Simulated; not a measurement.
# C3H5ClOSi at 2 levels of theory: results, times and hardware

C3H5ClOSi has 11 atoms, and is taken here with a charge of +1 and with spin multiplicity 2. A run at the PBE-QIDH/aug-cc-pVTZ level (399 basis functions) finished in 18 s, on 4 threads of an Intel Xeon 6975P-C (Granite Rapids).

Neighbour distances include: Si–Cl 2.06 Å, Si–C 1.81 Å, C–O 1.32 Å, C–C 1.30 to 1.55 Å. Single point, computed with an electronic-structure code. Settings: cc-pVTZ-DK (258 functions); unrestricted. PBE-D3(BJ)-ATM took 4.1 s on 4 threads of an Intel Xeon 6975P-C (Granite Rapids). Result: energy −943.55810 hartree.

Another geometry was used too. Neighbour distances include: Si–Cl 2.12 Å, Si–C 1.69 Å, C–O 1.11 Å, C–C 1.43 to 1.63 Å. The geometry need not be a minimum. Single point, computed with an electronic-structure code. Settings: aug-cc-pVTZ (399 functions); unrestricted. PBE-QIDH (14 frozen orbitals) took 18 s on 4 threads of an Intel Xeon 6975P-C (Granite Rapids). Result: energy −941.19001 hartree.

The PBE-QIDH/aug-cc-pVTZ run was launched with `dft run in.yaml --threads 4 --pin off --events-out ev --progress --plain --max-ram 10444MiB`.

Times are wall-clock times, each measured once on a host shared with other jobs, which makes it rough. The times of the program are those of a development build of December 2026. Unless noted, its times include a search for a lower state from other starts. The results hold for the settings shown, and need not be converged.
